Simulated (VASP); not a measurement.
# What PBE and r²SCAN cost for Ga7As

The system is a crystal of composition Ga7As. A run at the r²SCAN level (8 atoms, 8×8×4 k mesh) took 16 min in VASP, with 1 MPI rank on an Intel Xeon.

Cell: 8 atoms, space group P4/mmm, edges of 4.418, 4.418 and 7.910 Å, angles of 90°, 19.30 Å³ per atom. Single points with forces and stress, computed with VASP 6.6.1. Settings: an 8×8×4 k mesh; no spin polarisation. Hardware for each run: 1 MPI rank on an Intel Xeon.
- PBE (plane waves to 500 eV with PAW (As, Ga_d)): 3.9 min; no gap, pressure 0.1 GPa, largest force 0.001 eV/Å
- r²SCAN (plane waves to 550 eV with PAW (As, Ga_d)): 16 min; no gap, pressure −2.6 GPa, largest force 0.010 eV/Å

No ratio is drawn from the two times, since the runs differ in settings. The time of r²SCAN includes a first step with PBE, which took 5.2 min.

Each step of the r²SCAN run was launched with `mpirun -np 1 vasp_std > vasp.out`.

Each time is the wall time of a single run on a shared host, where other jobs can slow it. Results belong to these settings; their convergence is not shown here.
